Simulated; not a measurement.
# The cost of calculations on GeSi2H5F

GeSi2H5F has 9 atoms, and is taken here as neutral and with spin multiplicity 1. A run at the r²SCAN-D4/def2-SVP level (107 basis functions) finished in 2.9 s, on 2 threads of an Intel Xeon Platinum 8259CL (Cascade Lake). Every run below took under ten seconds.

Neighbour distances: Ge–Si 2.36 to 2.40 Å, Si–F 1.62 Å, Ge–H 1.67 Å, Si–H 1.47 Å. No bond of normal length joins GeSi2H3F, H and H, which come within 0.79 Å. Single points, computed with an electronic-structure code. Each run used 2 threads of an Intel Xeon Platinum 8259CL (Cascade Lake).
- r²SCAN-D4 (def2-SVP, 107 functions; no search from other starts): 2.9 s; energy −2758.13197 hartree, HOMO–LUMO gap 1.40 eV
- HF (STO-3G, 46 functions): 0.54 s; energy −2723.72318 hartree

No ratio is drawn from the two times, since the runs differ in settings.

The r²SCAN-D4/def2-SVP run was launched with `dft run input.yaml --threads 2 --pin off --max-ram 4350MiB --events-out events.jsonl --progress --plain --runs-dir runs`.

Each time is the wall time of a single run on a shared host, where other jobs can slow it. The times of the program are those of a development build of December 2026. Unless noted, its times include a search for a lower state from other starts. The results hold for the settings shown, and need not be converged.
